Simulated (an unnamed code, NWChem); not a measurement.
# The cost of calculations on GaH3SO

GaH3SO has 6 atoms, and is taken here as neutral and with spin multiplicity 1. A run at the CCSD(T)/def2-TZVPP level (163 basis functions) needed 26 s in the unnamed code, on 2 threads of an Intel Xeon Platinum 8259CL (Cascade Lake).

Neighbour distances include: Ga–S 2.20 Å, Ga–O 1.78 Å, Ga–H 1.55 Å, S–H 1.34 Å. Single points, run with the unnamed code. Settings: def2-TZVPP (163 functions). Hardware for each run: 2 threads of an Intel Xeon Platinum 8259CL (Cascade Lake).

| Method | Energy (hartree) | Correlation energy (hartree) | HOMO–LUMO gap (eV) | Wall time | Notes |
| --- | --- | --- | --- | --- | --- |
| PBE-D4 | −2399.64476 | – | – | 1.6 s |  |
| r²SCAN-D4 | −2400.11379 | – | – | 3.1 s |  |
| B3LYP-D4 | −2400.26374 | – | – | 2.5 s |  |
| PBE0-D4 | −2399.71555 | – | 6.92 | 2.4 s |  |
| ωB97M-V | −2400.03262 | – | – | 6.5 s |  |
| CCSD(T) | −2398.20029 | −0.69568 | – | 26 s | 15 frozen orbitals |

On like hardware and at like settings, r²SCAN-D4 took about 1.9 times as long as PBE-D4, ωB97M-V about 4.1 times and CCSD(T) about 16 times.

Another geometry was used too. Neighbour distances include: Ga–S 2.19 Å, Ga–O 1.79 Å, Ga–H 1.55 Å, S–H 1.34 Å. Single points with forces, run with NWChem 7.3.0. Each run used 1 thread of an AMD EPYC 9R45 (Zen 5).

| Method | Basis | Energy (hartree) | HOMO–LUMO gap (eV) | Dipole (D) |
| --- | --- | --- | --- | --- |
| BLYP | 6-311G** (106 functions) | −2400.18443 | 4.72 | 1.92 |
| HF | def2-SVP (79 functions) | −2397.01835 | 12.42 | 2.11 |
| PBE0 | def2-SVP (79 functions) | −2399.22829 | 6.82 | 1.85 |

No ratio to BLYP/6-311G** is drawn for PBE0/def2-SVP, since the runs differ in settings.

The CCSD(T)/def2-TZVPP run was launched with `dft run in.yaml --threads 2 --pin off --events-out ev --progress --plain --max-ram 4352MiB`.

Times are wall-clock times, each measured once on a host shared with other jobs, which makes it rough. The times of the unnamed code are those of a development build of December 2026. Unless noted, its times include a search for a lower state from other starts. The results hold for the settings shown, and need not be converged.
